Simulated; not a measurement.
# What PBE and r²SCAN cost for CsBiSe2

The system is a crystal of composition CsBiSe2. A run at the r²SCAN level (4 atoms, 9×9×4 k mesh) needed 1.8 min, on 1 thread of an Arm Neoverse N1.

Cell: 4 atoms, space group P3m1, edges of 4.402, 4.402 and 9.081 Å, angles of 90°, 90° and 120°, 38.10 Å³ per atom. Single points with forces and stress, computed with an electronic-structure code. Settings: no spin polarisation.

| Method | Basis | k mesh | Gap (eV) | Pressure (GPa) | Largest force (eV/Å) | Wall time | Hardware | Notes |
| --- | --- | --- | --- | --- | --- | --- | --- | --- |
| PBE | PAW, 420 eV | 6×6×2 | 0.95 | 0.0 | 0.023 | 4.4 s | 1 thread, Intel Xeon 6975P-C (Granite Rapids) |  |
| PBEsol | PAW, 420 eV | 6×6×2 | 0.88 | −1.7 | 0.181 | 4.0 s | 4 threads, Arm Neoverse N1 |  |
| r²SCAN | PAW, 500 eV | 9×9×4 | 1.23 | −0.8 | 0.132 | 1.8 min | 1 thread, Arm Neoverse N1 | also Bader charges and fields on a grid |

No ratio to PBE is drawn for r²SCAN, since the runs differ in hardware and settings.

The r²SCAN run was launched with `dft run input.yaml --threads 1 --pin off --max-ram 2560MiB --backend cpu --events-out ev --progress --plain --runs-dir out`.

Times are wall-clock times, each measured once on a shared host, where other jobs can slow it. The program was a development build of December 2026, and later builds may differ in speed. Gaps are read on the k mesh, which can miss the band edges. Results belong to these settings; their convergence is not shown here.
